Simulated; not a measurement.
# Hf31CO64 at 3 levels of theory: results, times and hardware

The system is a supercell of composition Hf31CO64. A run at the HSE06 level (96 atoms, 1×1×1 shifted k mesh) finished in 81 s, on one NVIDIA GB300 GPU and 8 threads of an Arm Neoverse V2. Every run below took under five minutes.

Cell: 96 atoms, edges of 10.192, 10.353 and 10.541 Å, angles of 90°, 99.6° and 90°, 11.42 Å³ per atom. Single points with forces, populations and analysis of states, run with an electronic-structure code. Settings: a 1×1×1 shifted k mesh; no spin polarisation; symmetry off.

| Method | Basis | Gap (eV) | Largest force (eV/Å) | Wall time | Hardware |
| --- | --- | --- | --- | --- | --- |
| PBE | PAW, 420 eV | 4.13 | 0.251 | 6.3 s | 1 × NVIDIA H100 + 4 threads, AMD EPYC 7R13 (Zen 3) |
| r²SCAN | PAW, 500 eV | 4.65 | 0.395 | 12 s | 1 × NVIDIA H100 + 4 threads, AMD EPYC 7R13 (Zen 3) |
| HSE06 | PAW, 420 eV | 5.78 | 0.900 | 81 s | 1 × NVIDIA GB300 + 8 threads, Arm Neoverse V2 |

No ratio to PBE is drawn for r²SCAN or HSE06, since the runs differ in hardware or settings. The gap is 1.65 eV wider with HSE06 than with PBE.

The HSE06 run was launched with `dft run in.yaml --threads 8 --pin off --max-ram 118750MiB --runs-dir r --events-out ev --progress --plain --backend cuda --devices 0,`.

Each time is the wall time of a single run on a shared host, where other jobs can slow it. Other jobs may have used the GPU too. The program was a development build of December 2026, and later builds may differ in speed. Gaps lie between the cell's highest filled and lowest empty level on the k mesh. The results hold for the settings shown, and need not be converged.
